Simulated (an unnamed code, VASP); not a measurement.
Mo at 8 levels of theory: results, times and hardware

The system is a crystal of composition Mo. A relaxation of cell and atoms at the B3LYP level (1 atom, 6×6×6 k mesh) needed 24 s in the unnamed code, on 2 threads of an Intel Xeon at 2.7 GHz.

Starting cell: 1 atom, space group Im-3m, edges of 2.743 Å, angles of 109.5°, 15.89 Å³ per atom. Relaxations of cell and atoms, computed with the unnamed code. Settings: no spin polarisation.

Method  Basis              k mesh    Relaxed volume (Å³/atom)  Gap (eV)  Wall time  Hardware                          Notes
BLYP    all-electron LAPW  12×12×12  16.40                     none      19 s       1 thread, Arm Neoverse V1
PBE     all-electron LAPW  12×12×12  15.78                     none      14 s       1 thread, Arm Neoverse V1
r²SCAN  PAW, 500 eV        12×12×12  15.62                     none      5.8 s      2 threads, Arm Neoverse V2        also fields on a grid
B3LYP   PAW, 420 eV        6×6×6     15.90                     none      24 s       2 threads, Intel Xeon at 2.7 GHz  also fields on a grid
HSE06   PAW, 420 eV        6×6×6     15.34                     none      32 s       2 threads, Intel Xeon at 2.7 GHz
PBE0    PAW, 420 eV        6×6×6     15.35                     none      31 s       2 threads, Intel Xeon at 2.7 GHz

No ratio to PBE is drawn for the higher levels, since the runs differ in hardware and settings.

The cell is the same as at the start above. Single points, run with VASP 6.6.1. Settings: plane waves to 520 eV with PAW (Mo_sv); no spin polarisation.

Method  k mesh  Gap (eV)  Pressure (GPa)  Hardware                                               Notes
LDA     7×7×7   none      −12.3           1 MPI rank, AMD EPYC 7R13 (Zen 3)
r²SCAN  7×7×7   none      −2.6            1 MPI rank, AMD EPYC 7R13 (Zen 3)
HF      6×6×6   none      −0.6            1 MPI rank, Intel Xeon Platinum 8259CL (Cascade Lake)
PBE0    8×8×8   none      −6.0            1 MPI rank, Intel Xeon Platinum 8259CL (Cascade Lake)  also fields on a grid

r²SCAN, HF and PBE0 include a first step with PBE.

The cell is the same as above. Single points with forces and stress, run with the unnamed code. Settings: no spin polarisation.

Method  Basis              k mesh  Gap (eV)  Pressure (GPa)  Wall time  Hardware
PBE     all-electron LAPW  6×6×6   none      −2.1            0.68 s     1 thread, AMD EPYC 9R45 (Zen 5)
PBE0    PAW, 420 eV        8×8×8   none      −6.8            17 s       1 × NVIDIA H100 + 2 threads, AMD EPYC 7R13 (Zen 3)

No ratio is drawn from the two times, since the runs differ in hardware and settings.

The B3LYP run was launched with:
    dft run input.yaml --threads 2 --pin off --max-ram 5632MiB --backend cpu --events-out ev --progress --plain --runs-dir out

Times are wall-clock times, each measured once on a host shared with other jobs, which makes it rough. Other jobs may have used the GPU too. The unnamed code was a development build of December 2026, and later builds may differ in speed. The 6×6×6 mesh is coarse, and a denser one would cost more. The results hold for the settings shown, and need not be converged.
